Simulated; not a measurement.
# How long does CCSD(T) take for GaH5S?

GaH5S has 7 atoms, and is taken here with a charge of +1 and with spin multiplicity 2. A run at the CCSD(T)/def2-TZVPP level (160 basis functions) needed 2.0 min, on 4 threads of an Intel Xeon at 2.5 GHz, building on an earlier run. Every run below took under five minutes.

Neighbour distances: Ga–S 2.60 Å, Ga–H 1.57 to 1.58 Å, S–H 1.34 Å. Single points, computed with an electronic-structure code. Settings: unrestricted. Each one ran with 4 threads of an Intel Xeon at 2.5 GHz.

| Method | Basis | Energy (hartree) | Correlation energy (hartree) | Wall time | Notes |
| --- | --- | --- | --- | --- | --- |
| PBE-D4 | def2-TZVP (115 functions) | −2325.20070 | – | 8.0 s | no search from other starts; started from an earlier run |
| r²SCAN-D4 | def2-TZVP (115 functions) | −2325.62965 | – | 23 s | no search from other starts; started from an earlier run |
| PBE0-D4 | def2-TZVP (115 functions) | −2325.26994 | – | 49 s |  |
| CCSD(T) | def2-TZVPP (160 functions) | −2323.79405 | −0.47154 | 2.0 min | 14 frozen orbitals; no search from other starts; started from an earlier run |

No ratio to PBE-D4/def2-TZVP is drawn for r²SCAN-D4/def2-TZVP, PBE0-D4/def2-TZVP or CCSD(T)/def2-TZVPP, because of different settings or a start from an earlier run.

The CCSD(T)/def2-TZVPP run was launched with `dft run in.yaml --threads 4 --pin off --events-out ev --progress --plain --max-ram 3916MiB`.

Each time is the wall time of a single run on a host shared with other jobs, which makes it rough. The program was a development build of December 2026, and later builds may differ in speed. Unless noted, its times include a search for a lower state from other starts. Results belong to these settings; their convergence is not shown here.
